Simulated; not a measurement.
The cost of calculations on Mg3HgSe4

The system is a crystal of composition Mg3HgSe4. A run at the r²SCAN level (8 atoms, 4×4×4 k mesh) needed 17 s, on 2 threads of an Arm Neoverse V2. Every run below took under a minute.

Cell: 8 atoms, space group P-43m, edges of 6.003 Å, angles of 90°, 27.04 Å³ per atom. Single points with forces, stress and bands on a path, computed with an electronic-structure code. Settings: a 4×4×4 k mesh; no spin polarisation. Each run used 2 threads of an Arm Neoverse V2.

Method  Basis        Gap (eV)  Pressure (GPa)  Largest force (eV/Å)  Wall time
PBE     PAW, 420 eV  1.40      1.3             0.040                 8.2 s
r²SCAN  PAW, 500 eV  1.84      0.0             0.000                 17 s

No ratio is drawn from the two times, since the runs differ in settings.

The r²SCAN run was launched with:
    dft run input.yaml --threads 2 --pin off --max-ram 3686MiB --backend cpu --events-out ev --progress --plain --runs-dir out

Times are wall-clock times, each measured once on a shared host, where other jobs can slow it. The times of the program are those of a development build of December 2026. Gaps are read on the k mesh, which can miss the band edges. The results hold for the settings shown, and need not be converged.
